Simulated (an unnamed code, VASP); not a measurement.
# The cost of calculations on K8Ta8HO23

The system is a supercell of composition K8Ta8HO23. A run at the HSE06 level (40 atoms, 1×1×1 shifted k mesh) needed 10 s in the unnamed code, on one NVIDIA GB200 GPU and 8 threads of an Arm Neoverse V2.

Cell: 40 atoms, edges of 7.971 Å, angles of 90°, 12.66 Å³ per atom. Single point with forces, populations and analysis of states, computed with the unnamed code. Settings: plane waves to 420 eV with PAW; a 1×1×1 shifted k mesh; spin-polarised; symmetry off. HSE06 took 10 s on one NVIDIA GB200 GPU and 8 threads of an Arm Neoverse V2. Result: gap 0.64 eV, largest force 0.214 eV/Å, net moment 1.00 μB.

At one k point in this cell, the results of HSE06 may be off.

The cell is the same as above. Single point with forces, stress and populations, computed with VASP 6.6.1. Settings: plane waves to 520 eV with PAW (H, K_sv, O, Ta_pv); a 1×1×1 shifted k mesh; spin-polarised; symmetry off; PBEsol. Result: gap 0.06 eV, pressure 1.0 GPa, largest force 0.163 eV/Å, net moment 0.70 μB.

The HSE06 run was launched with `dft run in.yaml --threads 8 --pin off --max-ram 118750MiB --runs-dir r --events-out ev --progress --plain --backend cuda --devices 0, --max-vram 170GiB`.

Each time is the wall time of a single run on a host shared with other jobs, which makes it rough. Other jobs may have used the GPU too. The unnamed code was a development build of December 2026, and later builds may differ in speed. With spin, its times can include a search for a lower state. Gaps lie between the cell's highest filled and lowest empty level on the k mesh. The 1×1×1 mesh is coarse, and a denser one would cost more. Results belong to these settings; their convergence is not shown here.
